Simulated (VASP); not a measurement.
# MgB2H6O7 at 2 levels of theory: results, times and hardware

The system is a periodic cell of composition MgB2H6O7. A run at the r²SCAN level (64 atoms, 3×3×3 k mesh) needed 4.5 min in VASP, on one NVIDIA H100 GPU and 4 MPI ranks on an AMD EPYC 7R13 (Zen 3). Every run below took under five minutes.

Cell: 64 atoms, space group P4_2/n, edges of 7.692, 7.692 and 8.224 Å, angles of 90°, 7.60 Å³ per atom. Single points with forces, stress and field gradients, computed with VASP 6.6.1. Settings: a 3×3×3 k mesh; no spin polarisation.
- PBE (plane waves to 520 eV with PAW (B, H, Mg, O)): 3.4 min on one NVIDIA H100 GPU and 1 MPI rank on an AMD EPYC 7R13 (Zen 3); gap 5.57 eV, pressure 2.2 GPa, largest force 2.395 eV/Å
- r²SCAN (plane waves to 580 eV with PAW (B, H, Mg, O)): 4.5 min on one NVIDIA H100 GPU and 4 MPI ranks on an AMD EPYC 7R13 (Zen 3); gap 6.19 eV, pressure −2.5 GPa, largest force 2.117 eV/Å

No cost ratio is given, since the runs differ in hardware and settings. The forces show that the atoms are well away from equilibrium. The time of r²SCAN includes a first step with PBE, which took 2.2 min. A busy host probably lengthened the run of r²SCAN.

Each step of the r²SCAN run was launched with `mpirun -np 4 vasp_std > vasp.out`.

Times are wall-clock times, each measured once on a host shared with other jobs, which makes it rough. Other jobs may have used the GPU too. Gaps are read on the k mesh, which can miss the band edges. The results hold for the settings shown, and need not be converged.
